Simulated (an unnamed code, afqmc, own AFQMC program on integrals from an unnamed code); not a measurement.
# SiNH4 at 13 levels of theory: results, times and hardware

SiNH4 has 6 atoms, and is taken here as neutral and with spin multiplicity 2. A run at the AFQMC/CISD/cc-pVTZ level (120 basis functions) finished in afqmc, on one NVIDIA H100 GPU and 2 threads of an AMD EPYC 7R13 (Zen 3), building on an earlier run.

Neighbour distances: Si–H 1.53 to 1.67 Å, N–H 1.01 to 1.10 Å. The geometry need not be a minimum. Single points, computed with the unnamed code.

| Method | Basis | Energy (hartree) | Correlation energy (hartree) | Wall time | Hardware | Notes |
| --- | --- | --- | --- | --- | --- | --- |
| PBE | cc-pVDZ (52 functions) | −346.29210 | – | 2.6 s | 1 thread, Arm Neoverse V1 | unrestricted |
| r²SCAN | cc-pVDZ (52 functions) | −346.45162 | – | 7.0 s | 1 thread, Arm Neoverse V1 | unrestricted |
| HF | cc-pVDZ (52 functions) | −345.58077 | – | 1.9 s | 1 thread, Arm Neoverse V1 | unrestricted |
| B3LYP | cc-pVDZ (52 functions) | −346.53670 | – | 3.3 s | 1 thread, Arm Neoverse V1 | unrestricted |
| PBE0 | cc-pVDZ (52 functions) | −346.32312 | – | 3.7 s | 1 thread, Arm Neoverse V1 | unrestricted |
| ωB97M-V | cc-pVDZ (52 functions) | −346.45180 | – | 14 s | 1 thread, Arm Neoverse V1 | unrestricted |
| B2PLYP | cc-pVDZ (52 functions) | −346.32248 | – | 4.9 s | 1 thread, Arm Neoverse V1 | 6 frozen orbitals; unrestricted |
| MP2 | cc-pVDZ (52 functions) | −345.84648 | −0.26571 | 1.1 s | 1 thread, Arm Neoverse V1 | 6 frozen orbitals; unrestricted |
| RPA@PBE | cc-pVDZ (52 functions) | −346.04055 | −0.48138 | 3.3 s | 1 thread, Arm Neoverse V1 | 6 frozen orbitals; unrestricted |
| MRCISD+Q(3,3) | cc-pVDZ (52 functions) | −345.88974 | – | 2.8 s | 1 thread, Arm Neoverse V1 | frozen core; restricted open-shell |
| CCSD(T) | cc-pVDZ (52 functions) | −345.89253 | −0.31176 | 14 s | 1 thread, Arm Neoverse V1 | 6 frozen orbitals; unrestricted |
| CCSD(T) | def2-QZVPP (247 functions) | −346.01911 | −0.39868 | 88 s | 1 × NVIDIA H100 + 1 thread, AMD EPYC 7R13 (Zen 3) | 6 frozen orbitals; unrestricted |
| CCSDT(Q) | cc-pVDZ (52 functions) | −345.89417 | −0.31339 | 4.5 min | 1 thread, Arm Neoverse V1 | 6 frozen orbitals; unrestricted |

No ratio to PBE/cc-pVDZ is drawn for the higher levels, because of different hardware or settings or searches for a lower state. CCSDT(Q)/cc-pVDZ lies 1.64 millihartree below CCSD(T)/cc-pVDZ.

The geometry is the same as above. Single point, computed with afqmc (an in-house AFQMC program). Settings: cc-pVTZ (120 functions); unrestricted; 13 correlated electrons; integrals made beforehand. AFQMC/CISD (phaseless, with the CISD trial state; statistical error 0.36 millihartree) result: energy −345.99116 hartree.

The AFQMC/CISD/cc-pVTZ run was launched with `afqmc ham --method phaseless --trial cisd --walkers 600 --populations 10 --least-time 60 --time-step 0.005 --steps-per-block 50 --equilibration-blocks 28 --max-blocks 4000 --target-error 0.00021 --factor-cut 1e-05 --start spin_pure --seed 3437 --release-times 0.24,0.51,0.99,1.62,2.4 --release-step 0.03 --release-every 3 --taylor-order 6`.

Times are wall-clock times, each measured once on a shared host, where other jobs can slow it. Other jobs may have used the GPU too. The unnamed code was a development build of December 2026, and later builds may differ in speed. Unless noted, its times include a search for a lower state from other starts. The results hold for the settings shown, and need not be converged.
